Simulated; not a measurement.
# HfN4H10O at 8 levels of theory: results, times and hardware

HfN4H10O has 16 atoms, and is taken here as neutral and with spin multiplicity 1. A run at the CCSD(T)/def2-TZVPP level took 4.6 min, on 8 threads of an Intel Xeon 6975P-C (Granite Rapids).

Neighbour distances include: Hf–O 2.49 Å, Hf–N 2.04 to 2.11 Å, Hf–H 2.49 Å, O–H 0.97 to 0.99 Å. Single points, run with an electronic-structure code. Settings: def2-TZVPP; core potential. Hardware for each run: 8 threads of an Intel Xeon 6975P-C (Granite Rapids).

| Method | Energy (hartree) | Dipole (D) | Wall time | Notes |
| --- | --- | --- | --- | --- |
| PBE-D4 | −348.27173 | 1.13 | 1.5 s | also forces |
| r²SCAN-D4 | −348.46067 | 1.16 | 2.5 s | also forces |
| B3LYP-D4 | −348.64028 | 1.18 | 2.8 s | also forces |
| PBE0-D4 | −348.24749 | 1.18 | 2.7 s | also forces |
| ωB97M-V | −348.39572 | 1.19 | 5.6 s | also forces |
| PBE-QIDH | −348.12417 | – | 3.7 s |  |
| MP2 | −347.75052 | – | 2.7 s |  |
| CCSD(T) | −347.83677 | – | 4.6 min |  |

At the same numerical settings on the same kind of machine, r²SCAN-D4 took about 1.7 times as long as PBE-D4, and ωB97M-V about 3.8 times. No ratio to PBE-D4 is drawn for PBE-QIDH, MP2 or CCSD(T), since the runs differ in settings.

The CCSD(T) run was launched with `dft run input.yaml --threads 8 --pin off --max-ram 18432MiB --backend cpu --events-out ev --progress --plain --runs-dir out`.

Each time is the wall time of a single run on a host shared with other jobs, which makes it rough. The times of the program are those of a development build of December 2026. Unless noted, its times include a search for a lower state from other starts. Results belong to these settings; their convergence is not shown here.
